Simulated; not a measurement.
Timings for CH3BeBrSi: HF and r²SCAN

CH3BeBrSi (SMILES C=[Si+][BeH-][Br]) has 7 atoms, and is taken here as neutral and with spin multiplicity 1. A run at the r²SCAN-D4/def2-SVP level (88 basis functions) finished in 1.6 s, on 2 threads of an Arm Neoverse V1. Every run below took under ten seconds.

Neighbour distances include: Be–Br 2.08 Å, Si–C 1.76 Å, Be–Si 2.23 Å, C–H 1.08 Å. Single points, run with an electronic-structure code. Each one ran with 2 threads of an Arm Neoverse V1.

Method     Basis                    Energy (hartree)  Wall time  Notes
r²SCAN-D4  def2-SVP (88 functions)  −2917.74344       1.6 s      no search from other starts
HF         STO-3G (40 functions)    −2883.81718       0.16 s

No ratio is drawn from the two times, since the runs differ in settings.

The r²SCAN-D4/def2-SVP run was launched with:
    dft run input.yaml --threads 2 --pin off --max-ram 4350MiB --events-out events.jsonl --progress --plain --runs-dir runs

Each time is the wall time of a single run on a host shared with other jobs, which makes it rough. The times of the program are those of a development build of December 2026. Unless noted, its times include a search for a lower state from other starts. Results belong to these settings; their convergence is not shown here.
